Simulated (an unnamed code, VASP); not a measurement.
# What r²SCAN cost for Cs3Cl2

The system is a crystal of composition Cs3Cl2. A relaxation of cell and atoms at the r²SCAN level (5 atoms, 6×6×2 k mesh) needed 36 s in the unnamed code, on 1 thread of an AMD EPYC 9B45 (Zen 5).

Starting cell: 5 atoms, space group P-3m1, edges of 5.150, 5.150 and 8.012 Å, angles of 90°, 90° and 120°, 36.80 Å³ per atom. Relaxation of cell and atoms, computed with the unnamed code. Settings: plane waves to 500 eV with PAW; a 6×6×2 k mesh; no spin polarisation. r²SCAN took 36 s on 1 thread of an AMD EPYC 9B45 (Zen 5). Result: relaxed volume 43.65 Å³/atom, no gap.

Another cell: 5 atoms, space group P-3m1, edges of 6.155, 6.155 and 7.181 Å, angles of 90°, 90° and 120°, 47.11 Å³ per atom. Single point with forces and stress, run with VASP 6.6.1. Settings: plane waves to 520 eV with PAW (Cl, Cs_sv); a 6×6×6 k mesh; no spin polarisation; PBE. Result: no gap, pressure 0.0 GPa, largest force 0.006 eV/Å.

The r²SCAN run was launched with `dft run input.yaml --threads 1 --pin off --max-ram 2560MiB --backend cpu --events-out ev --progress --plain --runs-dir out`.

Times are wall-clock times, each measured once on a host shared with other jobs, which makes it rough. The times of the unnamed code are those of a development build of December 2026. Results belong to these settings; their convergence is not shown here.
